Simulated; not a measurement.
What PBE and CCSD(T) cost for CH6O2SiSn

CH6O2SiSn (SMILES O=C[SiH](O)[SnH3]) has 11 atoms, and is taken here as neutral and with spin multiplicity 1. A run at the CCSD(T)/def2-TZVPP level (269 basis functions) needed 6.2 min, on 4 threads of an Arm Neoverse V1. Every run below took under ten minutes.

Neighbour distances include: Sn–Si 2.58 Å, Si–O 1.64 Å, Si–C 1.92 Å, C–O 1.20 Å. Single points, run with an electronic-structure code. Settings: core potential. Each one ran with 4 threads of an Arm Neoverse V1.

Method     Basis                       Energy (hartree)  Correlation energy (hartree)  HOMO–LUMO gap (eV)  Dipole (D)  Wall time  Notes
PBE-D4     def2-TZVPP (269 functions)  −695.69229        –                             2.73                2.82        3.2 s      also forces
r²SCAN-D4  def2-TZVPP (269 functions)  −696.00900        –                             3.16                2.97        6.0 s      also forces
B3LYP-D4   def2-TZVPP (269 functions)  −696.16508        –                             4.77                3.05        6.5 s      also forces
PBE0-D4    def2-TZVPP (269 functions)  −695.73017        –                             5.20                –           4.0 s
ωB97X-V    def2-TZVPP (269 functions)  −695.92299        –                             9.77                –           11 s
B2PLYP     def2-TZVPP (269 functions)  −695.58565        –                             –                   –           8.0 s      12 frozen orbitals
MP2        def2-QZVPP (503 functions)  −694.83884        −1.35014                      –                   –           31 s       12 frozen orbitals
CCSD(T)    def2-TZVPP (269 functions)  −694.61938        −1.15053                      –                   –           6.2 min    12 frozen orbitals

On like hardware and at like settings, r²SCAN-D4/def2-TZVPP took about 1.9 times as long as PBE-D4/def2-TZVPP, and B3LYP-D4/def2-TZVPP about 2.0 times. No ratio to PBE-D4/def2-TZVPP is drawn for the other higher levels, since the runs differ in settings.

The CCSD(T)/def2-TZVPP run was launched with:
    dft run in.yaml --threads 4 --pin off --events-out ev --progress --plain --max-ram 10444MiB

Each time is the wall time of a single run on a host shared with other jobs, which makes it rough. The times of the program are those of a development build of December 2026. Unless noted, its times include a search for a lower state from other starts. Results belong to these settings; their convergence is not shown here.
